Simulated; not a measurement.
# Timings for CH4KNSi: r²SCAN, CCSD(T) and more

CH4KNSi has 8 atoms, and is taken here as neutral and with spin multiplicity 1. A run at the CCSD(T)/def2-TZVP level (156 basis functions) took 9.9 s, on 2 threads of an AMD EPYC 9R45 (Zen 5). Every run below took under a minute.

Neighbour distances include: K–Si 3.08 Å, K–N 2.51 Å, Si–N 1.69 Å, Si–C 1.94 Å. Single points, computed with an electronic-structure code. Hardware for each run: 2 threads of an AMD EPYC 9R45 (Zen 5).

| Method | Basis | Energy (hartree) | Correlation energy (hartree) | HOMO–LUMO gap (eV) | Dipole (D) | Wall time | Notes |
| --- | --- | --- | --- | --- | --- | --- | --- |
| PBE0 | def2-TZVPD (189 functions) | −984.33443 | – | 3.65 | 7.62 | 2.2 s | also forces |
| CCSD(T) | def2-TZVP (156 functions) | −983.50627 | −0.72634 | – | – | 9.9 s | 12 frozen orbitals |

No cost ratio is given, since the runs differ in settings.

Another geometry was used too. Neighbour distances include: K–Si 2.93 Å, K–N 2.50 Å, Si–N 1.64 Å, Si–C 1.93 Å. Single point, computed with an electronic-structure code. Settings: def2-SVP (90 functions); no search from other starts. r²SCAN-D4 took 0.83 s on 2 threads of an AMD EPYC 9R45 (Zen 5). Result: energy −984.32790 hartree.

The CCSD(T)/def2-TZVP run was launched with `dft run input.yaml --threads 2 --pin off --max-ram 4350MiB --events-out events.jsonl --progress --plain --runs-dir runs`.

Each time is the wall time of a single run on a shared host, where other jobs can slow it. The program was a development build of December 2026, and later builds may differ in speed. Unless noted, its times include a search for a lower state from other starts. The results hold for the settings shown, and need not be converged.
